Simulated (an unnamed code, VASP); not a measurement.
# Timings for ZnS: PBE, HSE06 and more

The system is a slab of composition ZnS. A run at the HSE06 level (2 atoms, 6×6×1 k mesh) needed 14 s in the unnamed code, on one NVIDIA H100 GPU and 2 threads of an AMD EPYC 7R13 (Zen 3).

Cell: 2 atoms, edges of 3.851, 3.851 and 24.600 Å, angles of 90°, 90° and 120°. Single points with forces, stress and bands on a path, run with the unnamed code. Settings: no spin polarisation.

| Method | Basis | k mesh | Gap (eV) | Wall time | Hardware | Notes |
| --- | --- | --- | --- | --- | --- | --- |
| PBE | PAW, 420 eV | 12×12×1 | 2.65 | 5.5 s | 2 threads, AMD EPYC 7R13 (Zen 3) |  |
| r²SCAN | PAW, 500 eV | 12×12×1 | 3.21 | 9.7 s | 2 threads, AMD EPYC 7R13 (Zen 3) |  |
| HF | PAW, 420 eV | 6×6×1 | 9.45 | 29 s | 1 × NVIDIA H100 + 2 threads, AMD EPYC 7R13 (Zen 3) |  |
| HSE06 | PAW, 420 eV | 6×6×1 | 3.93 | 14 s | 1 × NVIDIA H100 + 2 threads, AMD EPYC 7R13 (Zen 3) |  |
| PBE0 | PAW, 420 eV | 6×6×1 | 4.63 | 43 s | 1 × NVIDIA H100 + 2 threads, AMD EPYC 7R13 (Zen 3) | also fields on a grid |

No ratio to PBE is drawn for r²SCAN, HSE06 or PBE0, since the runs differ in hardware or settings.

Another structure of this composition, at the start: 2 atoms, edges of 3.884, 3.884 and 24.600 Å, angles of 90°, 90° and 120°. Relaxations of the atoms and part of the cell, run with the unnamed code. Further output: fields on a grid. Settings: a 12×12×1 k mesh; no spin polarisation. Hardware for each run: one NVIDIA H100 GPU and 2 threads of an AMD EPYC 7R13 (Zen 3).

| Method | Basis | Gap (eV) | Wall time |
| --- | --- | --- | --- |
| LDA | PAW, 420 eV | 2.64 | 26 s |
| r²SCAN | PAW, 500 eV | 3.21 | 23 s |

No ratio is drawn from the two times, since the runs differ in settings.

Cell: 2 atoms, edges of 3.851, 3.851 and 24.600 Å, angles of 90°, 90° and 120°. Single points with forces and stress, run with VASP 6.6.1. Settings: no spin polarisation.

| Method | Basis | k mesh | Gap (eV) |
| --- | --- | --- | --- |
| PBE | PAW (S, Zn), 400 eV | 12×12×1 | 2.66 |
| r²SCAN | PAW (S, Zn), 440 eV | 12×12×1 | 3.22 |
| HF | PAW (S, Zn), 400 eV | 6×6×1 | 9.34 |
| PBE0 | PAW (S, Zn), 400 eV | 6×6×1 | 4.63 |

The starting cell is the same as just above. Relaxation of the atoms and part of the cell, run with the unnamed code. Further output: fields on a grid. Settings: plane waves to 420 eV with PAW; a 6×6×1 k mesh; no spin polarisation. HSE06 took 76 s on one NVIDIA H100 GPU and 2 threads of an AMD EPYC 7R13 (Zen 3). Result: gap 3.85 eV.

Each step of the PBE0 (VASP) run was launched with `mpirun -np 1 vasp_std > vasp.out`.

Times are wall-clock times, each measured once on a shared host, where other jobs can slow it. Other jobs may have used the GPU too. The times of the unnamed code are those of a development build of December 2026. Gaps lie between the cell's highest filled and lowest empty level on the k mesh. The results hold for the settings shown, and need not be converged.
